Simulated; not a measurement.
# How long does r²SCAN take for BGeAsH6O?

BGeAsH6O has 10 atoms, and is taken here as neutral and with spin multiplicity 1. A run at the r²SCAN-D4/def2-SVP level (122 basis functions) finished in 8.1 s, on 2 threads of an AMD EPYC (Zen 3). Every run below took under ten seconds.

Neighbour distances include: B–Ge 2.11 Å, B–O 1.34 Å, As–H 1.49 to 1.50 Å, Ge–H 1.61 Å. No bond of normal length joins AsH3 and BGeH3O, which come within 2.20 Å. Single points, run with an electronic-structure code. Each one ran with 2 threads of an AMD EPYC (Zen 3).
- r²SCAN-D4 (def2-SVP, 122 functions; no search from other starts): 8.1 s; energy −4415.84333 hartree
- HF (STO-3G, 52 functions): 2.3 s; energy −4362.68329 hartree

No ratio is drawn from the two times, since the runs differ in settings.

The r²SCAN-D4/def2-SVP run was launched with `dft run input.yaml --threads 2 --pin off --max-ram 4350MiB --events-out events.jsonl --progress --plain --runs-dir runs`.

Times are wall-clock times, each measured once on a shared host, where other jobs can slow it. The times of the program are those of a development build of December 2026. Unless noted, its times include a search for a lower state from other starts. The results hold for the settings shown, and need not be converged.
